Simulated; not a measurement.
# The cost of calculations on RhBCl6

The system is a crystal of composition RhBCl6. A relaxation of cell and atoms at the r²SCAN+rVV10 level (8 atoms, 6×6×2 k mesh) finished in 61 s, on 4 threads of an Arm Neoverse V1. Every run below took under five minutes.

Starting cell: 8 atoms, space group P4/mmm, edges of 3.527, 3.527 and 13.249 Å, angles of 90°, 20.60 Å³ per atom. Relaxation of cell and atoms, computed with an electronic-structure code. Settings: plane waves to 500 eV with PAW; a 6×6×2 k mesh; no spin polarisation. r²SCAN+rVV10 took 61 s on 4 threads of an Arm Neoverse V1. Result: relaxed volume 20.17 Å³/atom, no gap.

Starting cell: 8 atoms, space group P4/mmm, edges of 4.426, 4.426 and 9.855 Å, angles of 90°, 24.13 Å³ per atom. Relaxation of cell and atoms, computed with an electronic-structure code. Settings: plane waves to 420 eV with PAW; a 6×6×2 k mesh; no spin polarisation. PBEsol took 37 s on 4 threads of an Arm Neoverse V1. Result: relaxed volume 20.60 Å³/atom, no gap.

The r²SCAN+rVV10 run was launched with `dft run input.yaml --threads 4 --pin off --max-ram 4608MiB --backend cpu --events-out ev --progress --plain --runs-dir out`.

Each time is the wall time of a single run on a host shared with other jobs, which makes it rough. The program was a development build of December 2026, and later builds may differ in speed. Results belong to these settings; their convergence is not shown here.
